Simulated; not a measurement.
# Timings for C6H7BO: r²SCAN, CCSD(T) and more

C6H7BO has 15 atoms, and is taken here as neutral and with spin multiplicity 1. A run at the CCSD(T)/def2-SVP level (147 basis functions) took 86 s, on 2 threads of an Arm Neoverse V1. Every run below took under five minutes.

Neighbour distances include: C–O 1.21 Å, C–C 1.39 to 1.48 Å, B–C 1.65 to 1.90 Å, C–H 1.09 to 1.12 Å. Single points, run with an electronic-structure code. Each run used 2 threads of an Arm Neoverse V1.

| Method | Basis | Energy (hartree) | Correlation energy (hartree) | Wall time | Notes |
| --- | --- | --- | --- | --- | --- |
| MP2 | def2-TZVPP (346 functions) | −332.17831 | −1.29310 | 24 s | 8 frozen orbitals |
| CCSD(T) | def2-SVP (147 functions) | −331.67075 | −1.15472 | 86 s | 8 frozen orbitals |

No cost ratio is given, since the runs differ in settings.

Another geometry was used too. Neighbour distances include: C–O 1.21 Å, C–C 1.40 to 1.47 Å, B–C 1.72 Å, C–H 1.07 to 1.11 Å. Single point, computed with an electronic-structure code. Settings: def2-SVP (147 functions); no search from other starts. r²SCAN-D4 took 4.5 s on 2 threads of an Arm Neoverse V1. Result: energy −332.42734 hartree, HOMO–LUMO gap 3.12 eV.

The CCSD(T)/def2-SVP run was launched with `dft run input.yaml --threads 2 --pin off --max-ram 5220MiB --events-out events.jsonl --progress --plain --runs-dir runs`.

Times are wall-clock times, each measured once on a shared host, where other jobs can slow it. The times of the program are those of a development build of December 2026. Unless noted, its times include a search for a lower state from other starts. Results belong to these settings; their convergence is not shown here.
